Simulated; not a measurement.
# CH7GaOSi at 2 levels of theory: results, times and hardware

CH7GaOSi has 11 atoms, and is taken here with a charge of −1 and with spin multiplicity 2. A run at the PBE-QIDH/def2-mTZVPP level (141 basis functions) took 8.0 s, on 2 threads of an Arm Neoverse V1. Every run below took under a minute.

Neighbour distances include: Ga–Si 2.42 Å, Si–O 1.66 Å, Si–C 1.87 Å, Ga–H 1.58 Å. Single points, computed with an electronic-structure code. Settings: unrestricted. Hardware for each run: 2 threads of an Arm Neoverse V1.
- B3LYP-D4 (ANO-RCC-VTZP, 235 functions): 37 s; energy −2351.80578 hartree
- PBE-QIDH (def2-mTZVPP, 141 functions; 16 frozen orbitals): 8.0 s; energy −2330.98919 hartree

No ratio is drawn from the two times, since the runs differ in settings.

The PBE-QIDH/def2-mTZVPP run was launched with `dft run in.yaml --threads 2 --pin off --events-out ev --progress --plain --max-ram 4352MiB`.

Times are wall-clock times, each measured once on a host shared with other jobs, which makes it rough. The times of the program are those of a development build of December 2026. Unless noted, its times include a search for a lower state from other starts. The results hold for the settings shown, and need not be converged.
